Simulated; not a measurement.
# InSiNH2F2: results and run times by method

InSiNH2F2 (SMILES F[SiH](F)[NH][In]) has 7 atoms, and is taken here as neutral and with spin multiplicity 1. A run at the CCSD(T)/def2-SVP level (96 basis functions) took 19 s, on 1 thread of an Arm Neoverse V2.

Neighbour distances include: In–N 2.17 Å, Si–F 1.62 to 1.64 Å, Si–N 1.68 Å, Si–H 1.48 Å. Single points, run with an electronic-structure code. Settings: core potential. Hardware for each run: 1 thread of an Arm Neoverse V2.

| Method | Basis | Energy (hartree) | Correlation energy (hartree) | HOMO–LUMO gap (eV) | Dipole (D) | Wall time | Notes |
| --- | --- | --- | --- | --- | --- | --- | --- |
| PBE0 | def2-TZVPD (234 functions) | −735.22428 | – | 5.46 | 3.26 | 20 s | also forces |
| MP2 | def2-TZVPP (213 functions) | −734.07110 | −1.09658 | – | – | 10 s | 12 frozen orbitals |
| CCSD(T) | def2-SVP (96 functions) | −733.27036 | −0.74091 | – | – | 19 s | 12 frozen orbitals |

No ratio to PBE0/def2-TZVPD is drawn for MP2/def2-TZVPP or CCSD(T)/def2-SVP, since the runs differ in settings.

Another geometry was used too. Neighbour distances include: In–N 2.26 Å, Si–F 1.61 to 1.67 Å, Si–N 1.67 Å, Si–H 1.44 Å. Single point, run with an electronic-structure code. Settings: def2-SVP (96 functions); no search from other starts; core potential. r²SCAN-D4 took 3.9 s on 1 thread of an Arm Neoverse V2. Result: energy −735.08867 hartree, HOMO–LUMO gap 4.26 eV.

The CCSD(T)/def2-SVP run was launched with `dft run input.yaml --threads 1 --pin off --max-ram 2610MiB --events-out events.jsonl --progress --plain --runs-dir runs`.

Each time is the wall time of a single run on a host shared with other jobs, which makes it rough. The times of the program are those of a development build of December 2026. Unless noted, its times include a search for a lower state from other starts. Results belong to these settings; their convergence is not shown here.
